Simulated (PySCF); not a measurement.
# PmCl4 at 2 levels of theory: results, times and hardware

PmCl4 has 5 atoms, and is taken here with a charge of −1 and with spin multiplicity 1. A run at the B3LYP level (105 basis functions) needed 14 s in PySCF, on 2 threads of an Intel Xeon Platinum 8259CL (Cascade Lake), building on an earlier run.

Neighbour distances: Pm–Cl 2.60 Å. Single points with forces, computed with PySCF 2.14.0. Settings: Pm lcecp-1-SVP with ECP50, Cl def2-SVP (105 functions); density fitting; 4 f electrons in the core, outside the multiplicity; started from an earlier run. Each run used 2 threads of an Intel Xeon Platinum 8259CL (Cascade Lake).

| Method | Energy (hartree) | HOMO–LUMO gap (eV) | Wall time |
| --- | --- | --- | --- |
| B3LYP | −1874.86516 | 7.15 | 14 s |
| CAM-B3LYP | −1874.81244 | 9.58 | 20 s |

No cost ratio is given, because of a start from an earlier run.

The B3LYP run was launched with `OMP_NUM_THREADS=2 python run.py`.

Times are wall-clock times, each measured once on a host shared with other jobs, which makes it rough. Results belong to these settings; their convergence is not shown here.
